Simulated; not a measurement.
# How long does r²SCAN take for YPb3?

The system is a crystal of composition YPb3. A relaxation of cell and atoms at the r²SCAN level (8 atoms, 6×6×8 k mesh) finished in 5.8 min, on 1 thread of a virtual AMD Turin (Zen 5).

Starting cell: 8 atoms, space group P6_3/mmc, edges of 6.878, 6.878 and 5.521 Å, angles of 90°, 90° and 120°, 28.28 Å³ per atom. Relaxations of cell and atoms, computed with an electronic-structure code. Settings: a 6×6×8 k mesh; no spin polarisation.
- PBE (plane waves to 420 eV with PAW; also fields on a grid): 3.3 min on 1 thread of an Intel Xeon Platinum 8375C (Ice Lake); relaxed volume 29.73 Å³/atom, no gap
- r²SCAN (plane waves to 500 eV with PAW): 5.8 min on 1 thread of a virtual AMD Turin (Zen 5); relaxed volume 29.07 Å³/atom, no gap

No cost ratio is given, since the runs differ in hardware and settings.

The r²SCAN run was launched with `dft run input.yaml --threads 1 --pin off --max-ram 3072MiB --backend cpu --events-out ev --progress --plain --runs-dir out`.

Each time is the wall time of a single run on a host shared with other jobs, which makes it rough. The program was a development build of December 2026, and later builds may differ in speed. Results belong to these settings; their convergence is not shown here.
